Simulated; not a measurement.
# What PBE and CCSD(T) cost for C2H6FO

C2H6FO has 10 atoms, and is taken here with a charge of −1 and with spin multiplicity 1. A run at the CCSD(T)/def2-TZVPPD level (256 basis functions) took 81 s, on 4 threads of a virtual AMD Turin. Every run below took under five minutes.

Neighbour distances: C–O 1.44 Å, C–C 1.50 Å, O–H 0.96 Å, C–H 1.10 to 1.12 Å. No bond of normal length joins F and C2H6O, which come within 1.76 Å. The geometry need not be a minimum. Single points, computed with an electronic-structure code. Each run used 4 threads of a virtual AMD Turin.

| Method | Basis | Energy (hartree) | Correlation energy (hartree) | HOMO–LUMO gap (eV) | Wall time | Notes |
| --- | --- | --- | --- | --- | --- | --- |
| LDA | def2-TZVPPD (256 functions) | −253.08123 | – | – | 0.90 s |  |
| PBE-D4 | def2-TZVPPD (256 functions) | −254.73932 | – | – | 1.8 s |  |
| B97M-V | def2-TZVPPD (256 functions) | −254.95426 | – | – | 3.9 s |  |
| r²SCAN-D4 | def2-TZVPPD (256 functions) | −254.88624 | – | – | 2.4 s |  |
| HF | STO-3G (26 functions) | −249.80291 | – | – | 0.15 s |  |
| B3LYP-D4 | def2-TZVPPD (256 functions) | −255.03990 | – | – | 1.9 s |  |
| PBE0-D4 | def2-TZVPPD (256 functions) | −254.74391 | – | 4.19 | 1.8 s |  |
| ωB97M-V | def2-TZVPPD (256 functions) | −254.91757 | – | – | 4.3 s |  |
| PBE-QIDH | def2-TZVPPD (256 functions) | −254.70863 | – | – | 4.2 s | 4 frozen orbitals |
| MP2 | def2-QZVPPD (456 functions) | −254.58819 | −0.96032 | – | 14 s | 4 frozen orbitals |
| RPA@PBE | def2-TZVPPD (256 functions) | −254.98343 | −1.41632 | – | 4.2 s | 4 frozen orbitals |
| CCSD(T) | def2-TZVPPD (256 functions) | −254.56956 | −0.95189 | – | 81 s | 4 frozen orbitals |

With matching settings and hardware, PBE-QIDH/def2-TZVPPD took about 2.3 times as long as PBE-D4/def2-TZVPPD, RPA@PBE/def2-TZVPPD about 2.3 times and CCSD(T)/def2-TZVPPD about 45 times. No ratio to PBE-D4/def2-TZVPPD is drawn for MP2/def2-QZVPPD, since the runs differ in settings.

The CCSD(T)/def2-TZVPPD run was launched with `dft run in.yaml --threads 4 --pin off --events-out ev --progress --plain --max-ram 9574MiB`.

Each time is the wall time of a single run on a shared host, where other jobs can slow it. The program was a development build of December 2026, and later builds may differ in speed. Unless noted, its times include a search for a lower state from other starts. Results belong to these settings; their convergence is not shown here.
